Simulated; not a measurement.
# C2H8ClInSi: results and run times by method

C2H8ClInSi (SMILES CC[SiH](Cl)[InH2]) has 13 atoms, and is taken here as neutral and with spin multiplicity 1. A run at the CCSD(T)/def2-TZVPP level (308 basis functions) took 4.7 s, on one NVIDIA H100 GPU and 2 threads of an AMD EPYC 7R13 (Zen 3). Every run below took under ten seconds.

Neighbour distances include: In–Si 2.59 Å, Si–Cl 2.08 Å, Si–C 1.88 Å, C–C 1.52 Å. Single points, computed with an electronic-structure code. Settings: core potential. Each one ran with one NVIDIA H100 GPU and 2 threads of an AMD EPYC 7R13 (Zen 3).

| Method | Basis | Energy (hartree) | Correlation energy (hartree) | HOMO–LUMO gap (eV) | Dipole (D) | Wall time | Notes |
| --- | --- | --- | --- | --- | --- | --- | --- |
| LDA | def2-TZVPP (308 functions) | −1017.19463 | – | 2.93 | – | 2.0 s |  |
| BLYP-D4 | def2-TZVPP (308 functions) | −1020.85835 | – | 3.01 | – | 1.9 s |  |
| B97M-V | def2-TZVPP (308 functions) | −1020.76224 | – | 3.36 | – | 2.7 s |  |
| r²SCAN-D4 | def2-TZVPP (308 functions) | −1020.91045 | – | 3.54 | 1.84 | 2.6 s | also forces |
| HSE06-D4 | def2-TZVPP (308 functions) | −1020.55970 | – | 4.10 | – | 2.0 s |  |
| PBE0-D4 | def2-TZVPP (308 functions) | −1020.58160 | – | 4.85 | – | 1.9 s |  |
| r²SCANh-D4 | def2-TZVPP (308 functions) | −1020.89224 | – | 4.17 | – | 2.3 s |  |
| B2PLYP | def2-TZVPP (308 functions) | −1020.39535 | – | – | – | 2.6 s | 16 frozen orbitals |
| MP2 | def2-QZVPP (576 functions) | −1019.35261 | −1.19794 | – | – | 3.7 s | 16 frozen orbitals |
| RPA@PBE | def2-TZVPP (308 functions) | −1019.64001 | −1.58121 | – | – | 4.3 s | 16 frozen orbitals |
| CCSD(T) | def2-TZVPP (308 functions) | −1019.18188 | −1.05393 | – | – | 4.7 s | 16 frozen orbitals |

No ratio to LDA/def2-TZVPP is drawn for the higher levels, because of different settings or a GPU on a shared host.

The CCSD(T)/def2-TZVPP run was launched with `dft run in.yaml --threads 2 --pin off --events-out ev --progress --plain --max-ram 22528MiB --backend cuda --devices 0, --max-vram 18GiB`.

Each time is the wall time of a single run on a host shared with other jobs, which makes it rough. Other jobs may have used the GPU too. The times of the program are those of a development build of December 2026. Unless noted, its times include a search for a lower state from other starts. The results hold for the settings shown, and need not be converged.
